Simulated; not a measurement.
# How long does CCSD(T) take for C6H11B?

C6H11B (SMILES CBC1CC=CC1) has 18 atoms, and is taken here as neutral and with spin multiplicity 1. A run at the CCSD(T)/def2-SVP level (153 basis functions) took 37 s, on 4 threads of an Arm Neoverse V1. Every run below took under a minute.

Neighbour distances: C–C 1.34 to 1.56 Å, B–C 1.56 Å, C–H 1.09 to 1.12 Å, B–H 1.21 Å. Single points, run with an electronic-structure code. Each one ran with 4 threads of an Arm Neoverse V1.

| Method | Basis | Energy (hartree) | Correlation energy (hartree) | Wall time | Notes |
| --- | --- | --- | --- | --- | --- |
| MP2 | def2-TZVPP (371 functions) | −259.46555 | −1.10253 | 10 s | 7 frozen orbitals |
| CCSD(T) | def2-SVP (153 functions) | −259.10561 | −1.02005 | 37 s | 7 frozen orbitals |

No cost ratio is given, since the runs differ in settings.

Another geometry was used too. Neighbour distances: C–C 1.32 to 1.55 Å, B–C 1.57 to 1.58 Å, C–H 1.08 to 1.09 Å, B–H 1.17 Å. Single point, run with an electronic-structure code. Settings: def2-SVP (153 functions); no search from other starts. r²SCAN-D4 took 2.2 s on 4 threads of an Arm Neoverse V1. Result: energy −259.72130 hartree.

The CCSD(T)/def2-SVP run was launched with `dft run input.yaml --threads 4 --pin off --max-ram 7830MiB --events-out events.jsonl --progress --plain --runs-dir runs`.

Each time is the wall time of a single run on a shared host, where other jobs can slow it. The program was a development build of December 2026, and later builds may differ in speed. Unless noted, its times include a search for a lower state from other starts. The results hold for the settings shown, and need not be converged.
